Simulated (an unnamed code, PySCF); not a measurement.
# What r²SCAN cost for C5H9F3

C5H9F3 (SMILES CC(CF)CC(F)F) has 17 atoms, and is taken here as neutral and with spin multiplicity 1. An NMR calculation at the PBE0/pcSseg-1 level (181 basis functions) finished in PySCF, on 1 thread of an Arm Neoverse V1.

Neighbour distances: C–F 1.36 to 1.38 Å, C–C 1.52 to 1.53 Å, C–H 1.09 to 1.10 Å. Single points, run with the unnamed code. Hardware for each run: 4 threads of an Arm Neoverse V1.
- r²SCAN-D4 (def2-SVP, 157 functions; no search from other starts): 2.5 s; energy −494.85963 hartree
- HF (STO-3G, 49 functions): 0.22 s; energy −486.39633 hartree

No ratio is drawn from the two times, since the runs differ in settings.

Another geometry was used too. Neighbour distances: C–F 1.36 to 1.37 Å, C–C 1.52 to 1.53 Å, C–H 1.09 to 1.10 Å. NMR calculation with field gradients, run with PySCF 2.14.0 (with in-house routines). Settings: pcSseg-1 (181 functions); density fitting; PBE0. Result: mean C shielding 123.6 ppm, mean H shielding 29.01 ppm, HOMO–LUMO gap 10.37 eV.

The r²SCAN-D4/def2-SVP run was launched with `dft run input.yaml --threads 4 --pin off --max-ram 7830MiB --events-out events.jsonl --progress --plain --runs-dir runs`.

Each time is the wall time of a single run on a shared host, where other jobs can slow it. The times of the unnamed code are those of a development build of December 2026. Unless noted, its times include a search for a lower state from other starts. The results hold for the settings shown, and need not be converged.
